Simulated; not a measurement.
# CH4NSn: results and run times by method

CH4NSn (SMILES [CH3][Sn-]=[NH]) has 7 atoms, and is taken here with a charge of −1 and with spin multiplicity 1. A run at the CCSD(T)/def2-SVPD level (104 basis functions) needed 11 s, on 2 threads of an Arm Neoverse V2. Every run below took under a minute.

Neighbour distances: Sn–N 1.98 Å, Sn–C 2.29 Å, N–H 1.03 Å, C–H 1.10 to 1.11 Å. Single points, computed with an electronic-structure code. Settings: core potential. Each one ran with 2 threads of an Arm Neoverse V2.
- PBE0 (def2-TZVPD, 166 functions; also forces): 3.3 s; energy −309.49017 hartree, HOMO–LUMO gap 4.22 eV
- MP2 (def2-TZVPPD, 198 functions; 6 frozen orbitals): 4.5 s; energy −308.74084 hartree, correlation energy −0.75070 hartree
- CCSD(T) (def2-SVPD, 104 functions; 6 frozen orbitals): 11 s; energy −308.39782 hartree, correlation energy −0.52689 hartree

No ratio to PBE0/def2-TZVPD is drawn for MP2/def2-TZVPPD or CCSD(T)/def2-SVPD, since the runs differ in settings.

Another geometry was used too. Neighbour distances: Sn–N 1.91 Å, Sn–C 2.38 Å, N–H 1.02 Å, C–H 1.09 to 1.10 Å. Single point, run with an electronic-structure code. Settings: def2-SVPD (104 functions); no search from other starts; core potential. r²SCAN-D4 took 1.8 s on 2 threads of an Arm Neoverse V2. Result: energy −309.50239 hartree, HOMO–LUMO gap 2.84 eV.

The highest filled level lies above zero in at least one run, where the extra charge is then held only by the finite basis.

The CCSD(T)/def2-SVPD run was launched with `dft run input.yaml --threads 2 --pin off --max-ram 4350MiB --events-out events.jsonl --progress --plain --runs-dir runs`.

Each time is the wall time of a single run on a host shared with other jobs, which makes it rough. The program was a development build of December 2026, and later builds may differ in speed. Unless noted, its times include a search for a lower state from other starts. The results hold for the settings shown, and need not be converged.
